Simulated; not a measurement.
# Al33As31: results and run times by method

The system is a supercell of composition Al33As31 with a charge of +2 per cell. A run at the HSE06 level (64 atoms, 1×1×1 shifted k mesh) finished in 23 s, on one NVIDIA GB200 GPU and 8 threads of an Arm Neoverse V2. Every run below took under a minute.

Cell: 64 atoms, edges of 11.348 Å, angles of 90°, 22.83 Å³ per atom. Single point with forces, populations and analysis of states, computed with an electronic-structure code. Settings: plane waves to 420 eV with PAW; a 1×1×1 shifted k mesh; no spin polarisation; symmetry off. HSE06 took 23 s on one NVIDIA GB200 GPU and 8 threads of an Arm Neoverse V2. Result: gap 0.98 eV, largest force 0.264 eV/Å.

Starting cell: 64 atoms, edges of 11.348 Å, angles of 90°, 22.83 Å³ per atom. Its atoms' positions may differ from those above. Relaxation of the atoms, computed with an electronic-structure code. Further output: populations. Settings: plane waves to 420 eV with PAW; a 1×1×1 shifted k mesh; no spin polarisation; symmetry off. PBEsol took 3.9 s on one NVIDIA GB200 GPU and 8 threads of an Arm Neoverse V2. Result: gap 0.56 eV.

The HSE06 run was launched with `dft run in.yaml --threads 8 --pin off --max-ram 118750MiB --runs-dir r --events-out ev --progress --plain --backend cuda --devices 0, --max-vram 170GiB`.

Each time is the wall time of a single run on a host shared with other jobs, which makes it rough. Other jobs may have used the GPU too. The times of the program are those of a development build of December 2026. Gaps lie between the cell's highest filled and lowest empty level on the k mesh. The results hold for the settings shown, and need not be converged.
